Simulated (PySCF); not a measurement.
# How long does B3LYP take for C13H10FNOS2?

C13H10FNOS2 (SMILES Cc1[nH]c(=S)sc1C(=O)C=Cc1cccc(F)c1) has 28 atoms, and is taken here as neutral and with spin multiplicity 1. An NMR calculation at the B3LYP/pcSseg-1 level (370 basis functions) took 7.5 min in PySCF, on 1 thread of an Intel Xeon Platinum 8259CL (Cascade Lake).

Neighbour distances include: C–S 1.63 to 1.77 Å, C–F 1.35 Å, C–O 1.22 Å, C–N 1.36 Å. NMR calculations, run with PySCF 2.14.0 (with in-house routines). Settings: pcSseg-1 (370 functions); density fitting. Hardware for each run: 1 thread of an Intel Xeon Platinum 8259CL (Cascade Lake).
- PBE: 12 min; mean C shielding 48.3 ppm, mean H shielding 25.48 ppm, HOMO–LUMO gap 1.88 eV
- B3LYP: 7.5 min; mean C shielding 43.9 ppm, mean H shielding 25.63 ppm, HOMO–LUMO gap 3.18 eV
- PBE0: 9.7 min; mean C shielding 49.9 ppm, mean H shielding 25.41 ppm, HOMO–LUMO gap 3.52 eV

No ratio to PBE is drawn for B3LYP or PBE0, because of possibly different loads on the hosts. A busy host probably lengthened the runs of PBE, B3LYP and PBE0.

Each time is the wall time of a single run on a shared host, where other jobs can slow it. The results hold for the settings shown, and need not be converged.
